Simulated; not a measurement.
# In27P27F at 3 levels of theory: results, times and hardware

The system is a supercell of composition In27P27F. A run at the HSE06 level (55 atoms, 1×1×1 shifted k mesh) needed 37 s, on one NVIDIA H100 GPU and 4 threads of an AMD EPYC 7R13 (Zen 3). Every run below took under a minute.

Cell: 55 atoms, edges of 12.533 Å, angles of 60°, 25.31 Å³ per atom. Single points with forces, computed with an electronic-structure code. Settings: spin-polarised; total moment held. Each run used one NVIDIA H100 GPU and 4 threads of an AMD EPYC 7R13 (Zen 3).
- PBE (plane waves to 420 eV with PAW (an earlier set); 2×2×2 shifted mesh): 7.3 s; no gap, largest force 0.093 eV/Å, net moment 1.00 μB
- r²SCAN (plane waves to 500 eV with PAW (an earlier set); 1×1×1 shifted mesh): 4.1 s; gap 0.01 eV, largest force 0.177 eV/Å, net moment 1.00 μB
- HSE06 (plane waves to 420 eV with PAW (an earlier set); 1×1×1 shifted mesh): 37 s; gap 0.20 eV, largest force 0.197 eV/Å, net moment 1.00 μB

No ratio to PBE is drawn for r²SCAN or HSE06, since the runs differ in settings. At one k point in this cell, the results of HSE06 may be off.

Times are wall-clock times, each measured once on a shared host, where other jobs can slow it. Other jobs may have used the GPU too. The program was a development build of December 2026, and later builds may differ in speed. With spin, its times can include a search for a lower state. Gaps lie between the cell's highest filled and lowest empty level on the k mesh. The results hold for the settings shown, and need not be converged.
